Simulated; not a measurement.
# The cost of calculations on Se2S3

Se2S3 has 5 atoms, and is taken here with a charge of −1 and with spin multiplicity 2. A run at the RPA@PBE/def2-TZVPD level (252 basis functions) needed 13 s, on 4 threads of an Arm Neoverse V2, building on an earlier run. Every run below took under a minute.

Neighbour distances: Se–Se 2.42 Å, Se–S 2.15 to 2.31 Å, S–S 2.01 Å. Single points, run with an electronic-structure code. Settings: def2-TZVPD (252 functions); unrestricted; no search from other starts; started from an earlier run. Each one ran with 4 threads of an Arm Neoverse V2.

| Method | Energy (hartree) | Correlation energy (hartree) | Wall time | Notes |
| --- | --- | --- | --- | --- |
| PBE-D4 | −5996.65461 | – | 8.5 s | also forces |
| revPBE-D4 | −5997.27478 | – | 7.5 s |  |
| B97M-V | −5996.66046 | – | 28 s |  |
| r²SCAN-D4 | −5997.75471 | – | 20 s |  |
| PBE0-D4 | −5996.86886 | – | 27 s |  |
| ωB97X-V | −5997.18526 | – | 47 s |  |
| MP2 | −5993.43121 | −1.04746 | 16 s | 33 frozen orbitals |
| RPA@PBE | −5993.96105 | −1.69088 | 13 s | 33 frozen orbitals |

No ratio to PBE-D4 is drawn for the higher levels, since the runs differ in settings.

The RPA@PBE run was launched with `dft run in.yaml --threads 4 --pin off --events-out ev --progress --plain --max-ram 4787MiB`.

Each time is the wall time of a single run on a host shared with other jobs, which makes it rough. The program was a development build of December 2026, and later builds may differ in speed. The results hold for the settings shown, and need not be converged.
